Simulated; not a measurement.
# ZrSiH3: results and run times by method

ZrSiH3 has 5 atoms, and is taken here with a charge of +1 and with spin multiplicity 3, which need not be its ground state. A run at the CCSDT(Q)/def2-SVP level (64 basis functions) finished in 1.7 min, on 1 thread of an AMD EPYC 7B13 (Zen 3).

Neighbour distances: Zr–Si 2.31 Å, Zr–H 1.97 Å, Si–H 1.48 to 1.65 Å. Single points, run with an electronic-structure code. Settings: core potential.

| Method | Basis | Energy (hartree) | Correlation energy (hartree) | Wall time | Hardware | Notes |
| --- | --- | --- | --- | --- | --- | --- |
| BLYP | def2-SVP (64 functions) | −337.83252 | – | 13 s | 1 thread, AMD EPYC 7B13 (Zen 3) | unrestricted |
| PBE | def2-SVP (64 functions) | −337.73051 | – | 12 s | 1 thread, AMD EPYC 7B13 (Zen 3) | unrestricted |
| r²SCAN | def2-SVP (64 functions) | −337.87179 | – | 24 s | 1 thread, AMD EPYC 7B13 (Zen 3) | unrestricted |
| HF | def2-SVP (64 functions) | −336.78978 | – | 4.0 s | 1 thread, AMD EPYC 7B13 (Zen 3) | unrestricted |
| B3LYP | def2-SVP (64 functions) | −337.90994 | – | 7.5 s | 1 thread, AMD EPYC 7B13 (Zen 3) | unrestricted |
| PBE0 | def2-SVP (64 functions) | −337.74120 | – | 7.0 s | 1 thread, AMD EPYC 7B13 (Zen 3) | unrestricted |
| ωB97M-V | def2-SVP (64 functions) | −337.75504 | – | 29 s | 1 thread, AMD EPYC 7B13 (Zen 3) | unrestricted |
| B2PLYP | def2-SVP (64 functions) | −337.57740 | – | 9.0 s | 1 thread, AMD EPYC 7B13 (Zen 3) | 9 frozen orbitals; unrestricted |
| RPA@PBE | def2-SVP (64 functions) | −337.09309 | −0.33714 | 17 s | 1 thread, AMD EPYC 7B13 (Zen 3) | 9 frozen orbitals; unrestricted |
| SC-NEVPT2(10,10) | def2-SVP (64 functions) | −336.94071 | – | 49 s | 1 thread, AMD EPYC 7B13 (Zen 3) | frozen core; restricted open-shell |
| CCSD(T) | def2-SVP (64 functions) | −336.98287 | −0.19309 | 25 s | 1 thread, AMD EPYC 7B13 (Zen 3) | 9 frozen orbitals; unrestricted |
| CCSD(T) | def2-TZVPP (140 functions) | −337.13593 | −0.23405 | 37 s | 1 × NVIDIA H100 + 2 threads, AMD EPYC 7R13 (Zen 3) | 9 frozen orbitals; restricted open-shell; also forces |
| CCSDT(Q) | def2-SVP (64 functions) | −336.98471 | −0.19493 | 1.7 min | 1 thread, AMD EPYC 7B13 (Zen 3) | 9 frozen orbitals; unrestricted |

No ratio to PBE/def2-SVP is drawn for the higher levels, because of different hardware or settings or searches for a lower state. CCSDT(Q)/def2-SVP lies 1.84 millihartree below CCSD(T)/def2-SVP.

The CCSDT(Q)/def2-SVP run was launched with `dft run in.yaml --threads 1 --pin off --events-out ev --progress --plain --max-ram 2393MiB`.

Each time is the wall time of a single run on a shared host, where other jobs can slow it. Other jobs may have used the GPU too. The program was a development build of December 2026, and later builds may differ in speed. Unless noted, its times include a search for a lower state from other starts. The results hold for the settings shown, and need not be converged.
